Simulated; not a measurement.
SnSi48C47: results and run times by method

The system is a supercell of composition SnSi48C47. A run at the HSE06 level (96 atoms, 1×1×1 shifted k mesh) needed 43 s, on one NVIDIA H100 GPU and 2 threads of an AMD EPYC 7R13 (Zen 3). Every run below took under a minute.

Cell: 96 atoms, edges of 9.234, 10.663 and 10.076 Å, angles of 90°, 10.33 Å³ per atom. Single points with forces, populations and analysis of states, computed with an electronic-structure code. Settings: a 1×1×1 shifted k mesh; no spin polarisation; symmetry off. Hardware for each run: one NVIDIA H100 GPU and 2 threads of an AMD EPYC 7R13 (Zen 3).

Method  Basis        Gap (eV)  Largest force (eV/Å)  Wall time  Notes
r²SCAN  PAW, 500 eV  2.07      0.362                 11 s       also fields on a grid
HSE06   PAW, 420 eV  –         0.299                 43 s

No ratio is drawn from the two times, since the runs differ in settings. At one k point in this cell, the results of HSE06 may be off.

The HSE06 run was launched with:
    dft run in.yaml --threads 2 --pin off --max-ram 19000MiB --runs-dir r --events-out ev --progress --plain --backend cuda --devices 0, --max-vram 18GiB

Each time is the wall time of a single run on a shared host, where other jobs can slow it. Other jobs may have used the GPU too. The times of the program are those of a development build of December 2026. Gaps lie between the cell's highest filled and lowest empty level on the k mesh. Results belong to these settings; their convergence is not shown here.
